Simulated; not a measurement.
# LiSiH2Se: results and run times by method

LiSiH2Se has 5 atoms, and is taken here as neutral and with spin multiplicity 2. A run at the CCSD(T)/def2-TZVPP level (137 basis functions) finished in 80 s, on 2 threads of an Arm Neoverse V1. Every run below took under five minutes.

Neighbour distances include: Si–Se 2.47 Å, Li–Se 2.41 Å, Li–Si 2.53 Å, Se–H 1.48 Å. Single points, run with an electronic-structure code. Settings: def2-TZVPP (137 functions); unrestricted. Hardware for each run: 2 threads of an Arm Neoverse V1.
- PBE-D4: 3.5 s; energy −2699.24726 hartree
- r²SCAN-D4: 9.5 s; energy −2699.73456 hartree
- B3LYP-D4: 5.5 s; energy −2699.84808 hartree
- PBE0-D4: 4.8 s; energy −2699.35494 hartree
- ωB97M-V: 20 s; energy −2699.60463 hartree
- CCSD(T) (14 frozen orbitals): 80 s; energy −2697.87287 hartree, correlation energy −0.46911 hartree

No ratio to PBE-D4 is drawn for the higher levels, because of different settings or searches for a lower state.

The CCSD(T) run was launched with `dft run in.yaml --threads 2 --pin off --events-out ev --progress --plain --max-ram 4352MiB`.

Each time is the wall time of a single run on a host shared with other jobs, which makes it rough. The times of the program are those of a development build of December 2026. Unless noted, its times include a search for a lower state from other starts. The results hold for the settings shown, and need not be converged.
